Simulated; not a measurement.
# C6H18Hf2O at 3 levels of theory: results, times and hardware

C6H18Hf2O has 27 atoms, and is taken here as neutral and with spin multiplicity 3, which need not be its ground state. A run at the PBE0-D4/def2-TZVP level (405 basis functions) finished in 2.8 min, on 4 threads of an Intel Xeon Platinum 8488C (Sapphire Rapids).

Neighbour distances: Hf–Hf 3.92 Å, Hf–O 1.96 Å, Hf–C 2.23 Å, C–H 1.11 to 1.12 Å. Single points, computed with an electronic-structure code. Settings: def2-TZVP (405 functions); unrestricted; no search from other starts; core potential. Each one ran with 4 threads of an Intel Xeon Platinum 8488C (Sapphire Rapids).
- PBE-D4 (started from an earlier run): 33 s; energy −410.46466 hartree
- r²SCAN-D4 (started from an earlier run): 60 s; energy −410.69192 hartree
- PBE0-D4: 2.8 min; energy −410.42321 hartree

No ratio to PBE-D4 is drawn for r²SCAN-D4 or PBE0-D4, because of different settings or a start from an earlier run.

The PBE0-D4 run was launched with `dft run in.yaml --threads 4 --pin off --events-out ev --progress --plain --max-ram 6963MiB`.

Times are wall-clock times, each measured once on a host shared with other jobs, which makes it rough. The times of the program are those of a development build of December 2026. Results belong to these settings; their convergence is not shown here.
